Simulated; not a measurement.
# C4H7BrGe at 3 levels of theory: results, times and hardware

C4H7BrGe (SMILES BrC=[C]1C[CH2][GeH2]1) has 13 atoms, and is taken here as neutral and with spin multiplicity 1. A run at the CCSD(T)/def2-SVP level (155 basis functions) finished in 54 s, on 4 threads of an Arm Neoverse V1.

Neighbour distances include: C–Br 1.91 Å, Ge–C 1.98 to 2.00 Å, C–C 1.34 to 1.56 Å, Ge–H 1.55 Å. Single points, run with an electronic-structure code. Hardware for each run: 4 threads of an Arm Neoverse V1.

| Method | Basis | Energy (hartree) | Correlation energy (hartree) | Wall time | Notes |
| --- | --- | --- | --- | --- | --- |
| MP2 | def2-TZVPP (318 functions) | −4804.52084 | −1.19451 | 13 s | 22 frozen orbitals |
| CCSD(T) | def2-SVP (155 functions) | −4803.65819 | −1.08200 | 54 s | 22 frozen orbitals |

No ratio is drawn from the two times, since the runs differ in settings.

Another geometry was used too. Neighbour distances include: C–Br 1.91 Å, Ge–C 1.97 to 2.00 Å, C–C 1.32 to 1.55 Å, Ge–H 1.51 Å. Single point, run with an electronic-structure code. Settings: def2-SVP (155 functions); no search from other starts. r²SCAN-D4 took 2.5 s on 4 threads of an Arm Neoverse V1. Result: energy −4806.94934 hartree.

The CCSD(T)/def2-SVP run was launched with `dft run input.yaml --threads 4 --pin off --max-ram 7830MiB --events-out events.jsonl --progress --plain --runs-dir runs`.

Times are wall-clock times, each measured once on a shared host, where other jobs can slow it. The times of the program are those of a development build of December 2026. Unless noted, its times include a search for a lower state from other starts. Results belong to these settings; their convergence is not shown here.
